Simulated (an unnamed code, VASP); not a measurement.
How long does r²SCAN take for Fe?

The system is a slab of composition Fe. A run at the r²SCAN level (1 atom, 11×11×1 k mesh) took 6.7 min in the unnamed code, on 2 threads of an Intel Xeon Platinum 8259CL (Cascade Lake).

Cell: 1 atom, edges of 2.394, 2.394 and 14.000 Å, angles of 90°. Single points, run with VASP 6.6.1. Settings: plane waves to 520 eV with PAW (Fe).

Method  k mesh   Gap (eV)  Net moment (μB)  Hardware                                         Notes
LDA     16×16×1  none      2.81             1 MPI rank, Intel Xeon 6975P-C (Granite Rapids)  spin-polarised; also populations
PBE     24×24×1  none      –                1 MPI rank, AMD EPYC 7R13 (Zen 3)                no spin polarisation

Another structure of this composition: 1 atom, edges of 2.865, 2.865 and 16.000 Å, angles of 90°. Single point with forces and stress, run with the unnamed code. Settings: plane waves to 500 eV with PAW; an 11×11×1 k mesh; spin-polarised. r²SCAN took 6.7 min on 2 threads of an Intel Xeon Platinum 8259CL (Cascade Lake). Result: no gap, net moment 3.36 μB.

The r²SCAN run was launched with:
    dft run input.yaml --threads 2 --pin off --max-ram 6144MiB --backend cpu --events-out ev --progress --plain --runs-dir out

Times are wall-clock times, each measured once on a host shared with other jobs, which makes it rough. The unnamed code was a development build of December 2026, and later builds may differ in speed. With spin, its times can include a search for a lower state. Results belong to these settings; their convergence is not shown here.
